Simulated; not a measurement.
# Timings for SnPH5S: BLYP, CCSD(T) and more

SnPH5S (SMILES [PH2][SnH2][SH]) has 8 atoms, and is taken here as neutral and with spin multiplicity 1. A run at the CCSD(T)/def2-TZVPP level (204 basis functions) needed 78 s, on 2 threads of an AMD EPYC 7B13 (Zen 3). Every run below took under five minutes.

Neighbour distances include: Sn–S 2.41 Å, Sn–P 2.50 Å, Sn–H 1.71 Å, S–H 1.34 Å. Single points, run with an electronic-structure code. Settings: core potential. Each one ran with 2 threads of an AMD EPYC 7B13 (Zen 3).

| Method | Basis | Energy (hartree) | Correlation energy (hartree) | HOMO–LUMO gap (eV) | Dipole (D) | Wall time | Notes |
| --- | --- | --- | --- | --- | --- | --- | --- |
| BLYP-D4 | def2-TZVPP (204 functions) | −956.83686 | – | 4.30 | – | 2.4 s |  |
| revPBE-D4 | def2-TZVPP (204 functions) | −956.81934 | – | 4.44 | – | 2.1 s |  |
| B97M-V | def2-TZVPP (204 functions) | −956.71026 | – | 5.06 | – | 9.0 s |  |
| r²SCAN-D4 | def2-TZVPP (204 functions) | −956.91995 | – | 4.94 | 1.99 | 5.0 s | also forces |
| CAM-B3LYP-D4 | def2-TZVPP (204 functions) | −956.89544 | – | 8.72 | – | 3.7 s |  |
| HSE06-D4 | def2-TZVPP (204 functions) | −956.61677 | – | 5.72 | – | 3.6 s |  |
| PBE0-D4 | def2-TZVPP (204 functions) | −956.63369 | – | 6.49 | – | 3.2 s |  |
| PBE-QIDH | def2-TZVPP (204 functions) | −956.25913 | – | – | – | 6.0 s | 14 frozen orbitals |
| MP2 | def2-QZVPP (372 functions) | −955.50998 | −0.91128 | – | – | 17 s | 14 frozen orbitals |
| RPA@PBE | def2-TZVPP (204 functions) | −955.62207 | −1.09719 | – | – | 4.9 s | 14 frozen orbitals |
| CCSD(T) | def2-TZVPP (204 functions) | −955.31522 | −0.73974 | – | – | 78 s | 14 frozen orbitals |

At the same numerical settings on the same kind of machine, PBE-QIDH/def2-TZVPP took about 2.5 times as long as BLYP-D4/def2-TZVPP, RPA@PBE/def2-TZVPP about 2.0 times and CCSD(T)/def2-TZVPP about 32 times. No ratio to BLYP-D4/def2-TZVPP is drawn for r²SCAN-D4/def2-TZVPP or MP2/def2-QZVPP, since the runs differ in settings.

The CCSD(T)/def2-TZVPP run was launched with `dft run in.yaml --threads 2 --pin off --events-out ev --progress --plain --max-ram 4352MiB`.

Each time is the wall time of a single run on a host shared with other jobs, which makes it rough. The times of the program are those of a development build of December 2026. Unless noted, its times include a search for a lower state from other starts. Results belong to these settings; their convergence is not shown here.
